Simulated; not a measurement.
# The cost of calculations on C3H4Na

C3H4Na has 8 atoms, and is taken here with a charge of +1 and with spin multiplicity 1. A run at the r²SCAN-D4/def2-SVP level (77 basis functions) needed 2.3 s, on 1 thread of an Arm Neoverse V1. Every run below took under ten seconds.

Neighbour distances: Na–C 2.50 to 2.93 Å, C–C 1.30 Å, C–H 1.08 Å. Single points, run with an electronic-structure code. Hardware for each run: 1 thread of an Arm Neoverse V1.

| Method | Basis | Energy (hartree) | Wall time | Notes |
| --- | --- | --- | --- | --- |
| r²SCAN-D4 | def2-SVP (77 functions) | −278.51002 | 2.3 s | no search from other starts |
| HF | STO-3G (28 functions) | −274.22317 | 0.14 s |  |

No ratio is drawn from the two times, since the runs differ in settings.

The r²SCAN-D4/def2-SVP run was launched with `dft run input.yaml --threads 1 --pin off --max-ram 2610MiB --events-out events.jsonl --progress --plain --runs-dir runs`.

Each time is the wall time of a single run on a host shared with other jobs, which makes it rough. The program was a development build of December 2026, and later builds may differ in speed. Unless noted, its times include a search for a lower state from other starts. Results belong to these settings; their convergence is not shown here.
